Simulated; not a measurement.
# Timings for AgSiH3O2: HF and r²SCAN

AgSiH3O2 has 7 atoms, and is taken here as neutral and with spin multiplicity 1. A run at the r²SCAN-D4/def2-SVP level (92 basis functions) finished in 1.8 s, on 2 threads of an Arm Neoverse V1. Every run below took under ten seconds.

Neighbour distances include: Ag–O 2.29 Å, Si–O 1.51 to 1.60 Å, Ag–H 1.54 Å, Si–H 1.43 Å. Single points, computed with an electronic-structure code. Hardware for each run: 2 threads of an Arm Neoverse V1.

| Method | Basis | Energy (hartree) | Wall time | Notes |
| --- | --- | --- | --- | --- |
| r²SCAN-D4 | def2-SVP (92 functions) | −588.47899 | 1.8 s | no search from other starts; core potential |
| HF | STO-3G (49 functions) | −5581.50353 | 0.40 s |  |

No ratio is drawn from the two times, since the runs differ in settings.

The r²SCAN-D4/def2-SVP run was launched with `dft run input.yaml --threads 2 --pin off --max-ram 4350MiB --events-out events.jsonl --progress --plain --runs-dir runs`.

Each time is the wall time of a single run on a host shared with other jobs, which makes it rough. The times of the program are those of a development build of December 2026. Unless noted, its times include a search for a lower state from other starts. The results hold for the settings shown, and need not be converged.
